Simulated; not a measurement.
# Timings for CBCl2F3: r²SCAN, CCSD(T) and more

CBCl2F3 (SMILES FB(F)C(F)(Cl)Cl) has 7 atoms, and is taken here as neutral and with spin multiplicity 1. A run at the CCSD(T)/def2-SVP level (106 basis functions) needed 12 s, on 2 threads of an Intel Xeon Platinum 8259CL (Cascade Lake). Every run below took under a minute.

Neighbour distances: C–Cl 1.78 Å, C–F 1.34 Å, B–F 1.31 Å, B–C 1.60 Å. Single points, run with an electronic-structure code. Each run used 2 threads of an Intel Xeon Platinum 8259CL (Cascade Lake).

| Method | Basis | Energy (hartree) | Correlation energy (hartree) | HOMO–LUMO gap (eV) | Dipole (D) | Wall time | Notes |
| --- | --- | --- | --- | --- | --- | --- | --- |
| PBE0 | def2-SVPD (163 functions) | −1281.80323 | – | 8.04 | 0.30 | 5.7 s | also forces |
| MP2 | def2-TZVPP (239 functions) | −1281.53193 | −1.36926 | – | – | 7.2 s | 15 frozen orbitals |
| CCSD(T) | def2-SVP (106 functions) | −1280.47892 | −1.08412 | – | – | 12 s | 15 frozen orbitals |

No ratio to PBE0/def2-SVPD is drawn for MP2/def2-TZVPP or CCSD(T)/def2-SVP, since the runs differ in settings.

Another geometry was used too. Neighbour distances: C–Cl 1.79 to 1.80 Å, C–F 1.35 Å, B–F 1.30 Å, B–C 1.61 Å. Single point, computed with an electronic-structure code. Settings: def2-SVP (106 functions); no search from other starts. r²SCAN-D4 took 1.9 s on 2 threads of an Intel Xeon Platinum 8259CL (Cascade Lake). Result: energy −1282.21231 hartree, HOMO–LUMO gap 6.13 eV.

The CCSD(T)/def2-SVP run was launched with `dft run input.yaml --threads 2 --pin off --max-ram 5220MiB --events-out events.jsonl --progress --plain --runs-dir runs`.

Times are wall-clock times, each measured once on a host shared with other jobs, which makes it rough. The times of the program are those of a development build of December 2026. Unless noted, its times include a search for a lower state from other starts. Results belong to these settings; their convergence is not shown here.
